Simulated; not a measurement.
B12GeN11: results and run times by method

The system is a supercell of composition B12GeN11. A run at the HSE06 level (24 atoms, 1×1×1 shifted k mesh) took 4.7 s, on one NVIDIA H100 GPU and 4 threads of an AMD EPYC 7R13 (Zen 3). Every run below took under ten seconds.

Cell: 24 atoms, edges of 5.099, 5.099 and 7.649 Å, angles of 60°, 5.86 Å³ per atom. Single points with forces, populations and analysis of states, computed with an electronic-structure code. Settings: a 1×1×1 shifted k mesh; spin-polarised; symmetry off.

Method  Basis        Gap (eV)  Largest force (eV/Å)  Net moment (μB)  Wall time  Hardware
r²SCAN  PAW, 500 eV  1.36      0.585                 1.00             8.8 s      4 threads, AMD EPYC 7R13 (Zen 3)
HSE06   PAW, 420 eV  2.38      0.219                 1.00             4.7 s      1 × NVIDIA H100 + 4 threads, AMD EPYC 7R13 (Zen 3)

No ratio is drawn from the two times, since the runs differ in hardware and settings. At one k point in this cell, the results of HSE06 may be off.

The HSE06 run was launched with:
    dft run in.yaml --threads 4 --pin off --max-ram 42750MiB --runs-dir r --events-out ev --progress --plain --backend cuda --devices 0, --max-vram 37GiB

Times are wall-clock times, each measured once on a shared host, where other jobs can slow it. Other jobs may have used the GPU too. The program was a development build of December 2026, and later builds may differ in speed. With spin, its times can include a search for a lower state. Gaps lie between the cell's highest filled and lowest empty level on the k mesh. The 1×1×1 mesh is coarse, and a denser one would cost more. The results hold for the settings shown, and need not be converged.
